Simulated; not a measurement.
# The cost of calculations on AlSiH5O

AlSiH5O has 8 atoms, and is taken here as neutral and with spin multiplicity 1. A run at the CCSD(T)/def2-TZVPP level (185 basis functions) finished in 30 s, on 2 threads of an Arm Neoverse V2.

Neighbour distances include: Al–Si 2.33 Å, Al–O 1.99 Å, Si–H 1.56 to 1.64 Å, Al–H 1.60 Å. Single points, run with an electronic-structure code. Settings: def2-TZVPP (185 functions). Hardware for each run: 2 threads of an Arm Neoverse V2.

| Method | Energy (hartree) | Correlation energy (hartree) | HOMO–LUMO gap (eV) | Wall time | Notes |
| --- | --- | --- | --- | --- | --- |
| PBE-D4 | −609.79529 | – | – | 1.8 s |  |
| r²SCAN-D4 | −610.06676 | – | – | 4.3 s |  |
| B3LYP-D4 | −610.21626 | – | – | 2.5 s |  |
| PBE0-D4 | −609.84408 | – | 4.82 | 2.7 s |  |
| ωB97M-V | −610.08471 | – | – | 8.5 s |  |
| CCSD(T) | −609.14300 | −0.52783 | – | 30 s | 11 frozen orbitals |

With matching settings and hardware, r²SCAN-D4 took about 2.4 times as long as PBE-D4, ωB97M-V about 4.9 times and CCSD(T) about 17 times.

The CCSD(T) run was launched with `dft run in.yaml --threads 2 --pin off --events-out ev --progress --plain --max-ram 4352MiB`.

Each time is the wall time of a single run on a shared host, where other jobs can slow it. The times of the program are those of a development build of December 2026. Unless noted, its times include a search for a lower state from other starts. Results belong to these settings; their convergence is not shown here.
